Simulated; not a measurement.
# How long does r²SCAN take for Si3H4BrF?

Si3H4BrF (SMILES F[SiH]([SiH])[SiH2]Br) has 9 atoms, and is taken here as neutral and with spin multiplicity 1. A run at the r²SCAN-D4/def2-SVP level (120 basis functions) took 2.4 s, on 2 threads of an Intel Xeon Platinum 8375C (Ice Lake). Every run below took under ten seconds.

Neighbour distances: Si–Br 2.26 Å, Si–Si 2.29 to 2.32 Å, Si–F 1.64 Å, Si–H 1.46 to 1.50 Å. Single points, run with an electronic-structure code. Each run used 2 threads of an Intel Xeon Platinum 8375C (Ice Lake).

| Method | Basis | Energy (hartree) | HOMO–LUMO gap (eV) | Wall time | Notes |
| --- | --- | --- | --- | --- | --- |
| r²SCAN-D4 | def2-SVP (120 functions) | −3544.09477 | 1.66 | 2.4 s | no search from other starts |
| HF | STO-3G (54 functions) | −3501.83788 | – | 0.53 s |  |

No cost ratio is given, since the runs differ in settings.

The r²SCAN-D4/def2-SVP run was launched with `dft run input.yaml --threads 2 --pin off --max-ram 4350MiB --events-out events.jsonl --progress --plain --runs-dir runs`.

Each time is the wall time of a single run on a shared host, where other jobs can slow it. The program was a development build of December 2026, and later builds may differ in speed. Unless noted, its times include a search for a lower state from other starts. The results hold for the settings shown, and need not be converged.
